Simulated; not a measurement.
# How long does PBE0 take for C26H27Cl3?

C26H27Cl3 has 56 atoms, and is taken here with a charge of −1 and with spin multiplicity 2. A run at the PBE0-D4/def2-SVP level (553 basis functions) took 17 s, on one NVIDIA H100 GPU and 2 threads of an AMD EPYC 7R13 (Zen 3). Every run below took under five minutes.

Neighbour distances: C–Cl 1.74 Å, C–C 1.40 to 1.54 Å, C–H 1.09 to 1.11 Å. Single points, run with an electronic-structure code. Settings: def2-SVP (553 functions); unrestricted; no search from other starts; density fitting. Hardware for each run: one NVIDIA H100 GPU and 2 threads of an AMD EPYC 7R13 (Zen 3).

| Method | Energy (hartree) | Wall time | Notes |
| --- | --- | --- | --- |
| LDA | −2372.75113 | 14 s | started from an earlier run |
| PBE-D4 | −2384.69084 | 19 s | started from an earlier run |
| PBE0-D4 | −2384.91631 | 17 s |  |

No ratio to PBE-D4 is drawn for PBE0-D4, since the runs differ in settings. The highest filled level lies above zero in at least one run, where the extra charge is then held only by the finite basis.

The starting geometry is the same as above. Geometry optimisation, computed with an electronic-structure code. Settings: def2-SVP (553 functions); unrestricted; no search from other starts; density fitting. r²SCAN-D4 took 92 s on one NVIDIA H100 GPU and 2 threads of an AMD EPYC 7R13 (Zen 3). Result: energy −2385.84264 hartree.

The highest filled level lies above zero in at least one run, where the extra charge is then held only by the finite basis.

The PBE0-D4 run was launched with `dft run in.yaml --threads 2 --pin off --events-out ev --progress --plain --max-ram 32768MiB --backend cuda --devices 0, --max-vram 18GiB`.

Each time is the wall time of a single run on a shared host, where other jobs can slow it. Other jobs may have used the GPU too. The program was a development build of December 2026, and later builds may differ in speed. The results hold for the settings shown, and need not be converged.
